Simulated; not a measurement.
# Timings for CH8ClNSi2: BLYP, CCSD(T) and more

CH8ClNSi2 (SMILES CN([SiH3])[SiH2]Cl) has 13 atoms, and is taken here as neutral and with spin multiplicity 1. A run at the CCSD(T)/def2-TZVPP level (300 basis functions) finished in 78 s, on 4 threads of an AMD EPYC 9R45 (Zen 5). Every run below took under five minutes.

Neighbour distances include: Si–Cl 2.07 Å, Si–N 1.71 to 1.73 Å, C–N 1.46 Å, Si–H 1.48 to 1.49 Å. Single points, run with an electronic-structure code. Each one ran with 4 threads of an AMD EPYC 9R45 (Zen 5).

| Method | Basis | Energy (hartree) | Correlation energy (hartree) | HOMO–LUMO gap (eV) | Dipole (D) | Wall time | Notes |
| --- | --- | --- | --- | --- | --- | --- | --- |
| BLYP-D4 | def2-TZVPP (300 functions) | −1136.97623 | – | 5.51 | – | 1.1 s |  |
| revPBE-D4 | def2-TZVPP (300 functions) | −1136.80400 | – | 5.55 | – | 1.1 s |  |
| B97M-V | def2-TZVPP (300 functions) | −1136.73989 | – | 6.03 | – | 4.0 s |  |
| r²SCAN-D4 | def2-TZVPP (300 functions) | −1136.87651 | – | 6.11 | 1.78 | 2.1 s | also forces |
| HSE06-D4 | def2-TZVPP (300 functions) | −1136.48345 | – | 6.85 | – | 1.9 s |  |
| PBE0-D4 | def2-TZVPP (300 functions) | −1136.51091 | – | 7.62 | – | 1.7 s |  |
| r²SCAN0-D4 | def2-TZVPP (300 functions) | −1136.85910 | – | 8.04 | – | 2.5 s |  |
| B2PLYP | def2-TZVPP (300 functions) | −1136.55940 | – | – | – | 2.7 s | 17 frozen orbitals |
| MP2 | def2-QZVPP (564 functions) | −1135.43844 | −0.89100 | – | – | 11 s | 17 frozen orbitals |
| RPA@PBE | def2-TZVPP (300 functions) | −1135.88106 | −1.43762 | – | – | 2.5 s | 17 frozen orbitals |
| CCSD(T) | def2-TZVPP (300 functions) | −1135.43910 | −0.92791 | – | – | 78 s | 17 frozen orbitals |

At the same numerical settings on the same kind of machine, B2PLYP/def2-TZVPP took about 2.6 times as long as BLYP-D4/def2-TZVPP, RPA@PBE/def2-TZVPP about 2.3 times and CCSD(T)/def2-TZVPP about 74 times. No ratio to BLYP-D4/def2-TZVPP is drawn for r²SCAN-D4/def2-TZVPP or MP2/def2-QZVPP, since the runs differ in settings.

The CCSD(T)/def2-TZVPP run was launched with `dft run in.yaml --threads 4 --pin off --events-out ev --progress --plain --max-ram 10444MiB`.

Each time is the wall time of a single run on a host shared with other jobs, which makes it rough. The program was a development build of December 2026, and later builds may differ in speed. Unless noted, its times include a search for a lower state from other starts. Results belong to these settings; their convergence is not shown here.
